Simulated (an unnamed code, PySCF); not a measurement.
# The cost of calculations on C5H6GeN2

C5H6GeN2 (SMILES N#C[C]1=CC=[CH][GeH]1[NH2]) has 14 atoms, and is taken here as neutral and with spin multiplicity 1. A run at the CCSD(T)/def2-SVP level (160 basis functions) took 64 s in the unnamed code, on 4 threads of an Arm Neoverse V1.

Neighbour distances include: Ge–N 1.85 Å, Ge–C 1.97 to 1.98 Å, C–N 1.18 Å, C–C 1.36 to 1.48 Å. Single points, run with the unnamed code. Hardware for each run: 4 threads of an Arm Neoverse V1.
- MP2 (def2-TZVPP, 349 functions; 16 frozen orbitals): 16 s; energy −2378.60607 hartree, correlation energy −1.43105 hartree
- CCSD(T) (def2-SVP, 160 functions; 16 frozen orbitals): 64 s; energy −2377.84798 hartree, correlation energy −1.28263 hartree

No ratio is drawn from the two times, since the runs differ in settings.

Another geometry was used too. Neighbour distances include: Ge–N 1.81 Å, Ge–C 1.98 Å, C–N 1.15 Å, C–C 1.34 to 1.45 Å. TDDFT calculation with polarisability and fields on a grid, run with PySCF 2.14.0 (with in-house routines). Settings: def2-SVPD (226 functions); density fitting; PBE0 (6 singlets and 2 triplets). Result: lowest singlet excitation 3.82 eV, HOMO–LUMO gap 4.66 eV.

Neighbour distances include: Ge–N 1.81 Å, Ge–C 1.98 Å, C–N 1.15 Å, C–C 1.34 to 1.45 Å. Single point, computed with the unnamed code. Settings: def2-SVP (160 functions); no search from other starts. r²SCAN-D4 took 2.5 s on 4 threads of an Arm Neoverse V1. Result: energy −2379.93798 hartree.

The CCSD(T)/def2-SVP run was launched with `dft run input.yaml --threads 4 --pin off --max-ram 7830MiB --events-out events.jsonl --progress --plain --runs-dir runs`.

Each time is the wall time of a single run on a host shared with other jobs, which makes it rough. The unnamed code was a development build of December 2026, and later builds may differ in speed. Unless noted, its times include a search for a lower state from other starts. Results belong to these settings; their convergence is not shown here.
